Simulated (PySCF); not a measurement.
# How long does PBE0 take for CH5B2F2N?

CH5B2F2N (SMILES NBCB(F)F) has 11 atoms, and is taken here as neutral and with spin multiplicity 1. An NMR calculation at the PBE0/pcSseg-1 level (127 basis functions) finished in 20 s in PySCF, on 1 thread of an Arm Neoverse N1. Every run below took under a minute.

Neighbour distances include: B–F 1.32 to 1.33 Å, B–N 1.38 Å, B–C 1.56 to 1.61 Å, N–H 1.01 Å. NMR calculation with field gradients, computed with PySCF 2.14.0 (with in-house routines). Settings: pcSseg-1 (127 functions); density fitting. PBE0 took 20 s on 1 thread of an Arm Neoverse N1. Result: mean C shielding 177.5 ppm, mean H shielding 28.58 ppm, HOMO–LUMO gap 8.56 eV.

Neighbour distances include: B–F 1.32 to 1.33 Å, B–N 1.38 Å, B–C 1.56 to 1.61 Å, N–H 1.01 Å. NMR calculation, computed with PySCF 2.14.0 (with in-house routines). Settings: pcSseg-1 (127 functions); density fitting. PBE took 13 s on 1 thread of an Arm Neoverse V1. Result: mean C shielding 171.7 ppm, mean H shielding 28.46 ppm, HOMO–LUMO gap 6.18 eV.

Each time is the wall time of a single run on a shared host, where other jobs can slow it. Results belong to these settings; their convergence is not shown here.
